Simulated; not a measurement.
# What PBE and HSE06 cost for LaRhSi3

The system is a crystal of composition LaRhSi3. A run at the HSE06 level (5 atoms, 8×8×8 k mesh) took 4.4 min, on 4 threads of an Arm Neoverse V2. Every run below took under five minutes.

Cell: 5 atoms, space group I4mm, edges of 5.794 Å, angles of 136.6°, 136.6° and 63.1°, 18.14 Å³ per atom. Single points with forces, stress, populations and fields on a grid, computed with an electronic-structure code. Settings: no spin polarisation. Each run used 4 threads of an Arm Neoverse V2.

| Method | Basis | k mesh | Gap (eV) | Pressure (GPa) | Largest force (eV/Å) | Wall time | Notes |
| --- | --- | --- | --- | --- | --- | --- | --- |
| PBE | PAW, 420 eV | 10×10×10 | none | 0.0 | 0.003 | 50 s | also bands on a path, DOS and Bader charges |
| r²SCAN | PAW, 500 eV | 10×10×10 | none | −1.0 | 0.078 | 19 s |  |
| HSE06 | PAW, 420 eV | 8×8×8 | none | −2.7 | 0.233 | 4.4 min |  |

No ratio to PBE is drawn for r²SCAN or HSE06, since the runs differ in settings.

Starting cell: 5 atoms, space group I4mm, edges of 5.785 Å, angles of 136.7°, 136.7° and 62.9°, 17.99 Å³ per atom. Relaxations of cell and atoms, run with an electronic-structure code. Settings: no spin polarisation.

| Method | Basis | k mesh | Relaxed volume (Å³/atom) | Gap (eV) | Wall time | Hardware | Notes |
| --- | --- | --- | --- | --- | --- | --- | --- |
| revPBE-D4 | PAW, 420 eV | 9×9×9 | 17.36 | none | 34 s | 2 threads, Intel Xeon Platinum 8488C (Sapphire Rapids) |  |
| r²SCAN | PAW, 500 eV | 12×12×12 | 18.01 | none | 54 s | 4 threads, Intel Xeon Platinum 8488C (Sapphire Rapids) | also fields on a grid |

No ratio is drawn from the two times, since the runs differ in hardware and settings.

The HSE06 run was launched with `dft run input.yaml --threads 4 --pin off --max-ram 7168MiB --backend cpu --events-out ev --progress --plain --runs-dir out`.

Times are wall-clock times, each measured once on a host shared with other jobs, which makes it rough. The program was a development build of December 2026, and later builds may differ in speed. Results belong to these settings; their convergence is not shown here.
